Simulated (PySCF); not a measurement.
# The cost of calculations on CH6F2S

CH6F2S (SMILES CS.F.F) has 10 atoms, and is taken here as neutral and with spin multiplicity 1. An NMR calculation at the PBE0/pcSseg-2 level (235 basis functions) needed 31 s in PySCF, on 1 thread of an Arm Neoverse V1.

Neighbour distances: C–S 1.82 Å, S–H 1.35 Å, F–H 0.94 to 0.96 Å, C–H 1.10 Å. No bond of normal length joins CH4S, HF and HF, which come within 1.66 Å. TDDFT calculation with polarisability, run with PySCF 2.14.0 (with in-house routines). Settings: def2-SVPD (141 functions); density fitting. CAM-B3LYP (6 singlets and 2 triplets) took 16 s on 1 thread of an Arm Neoverse V1. Result: lowest singlet excitation 6.14 eV, HOMO–LUMO gap 10.01 eV.

The geometry is the same as above. NMR calculation with field gradients, computed with PySCF 2.14.0 (with in-house routines). Settings: pcSseg-2 (235 functions); density fitting. PBE0 took 31 s on 1 thread of an Arm Neoverse V1. Result: mean C shielding 173.2 ppm, mean H shielding 27.04 ppm, HOMO–LUMO gap 7.73 eV.

Times are wall-clock times, each measured once on a shared host, where other jobs can slow it. The results hold for the settings shown, and need not be converged.
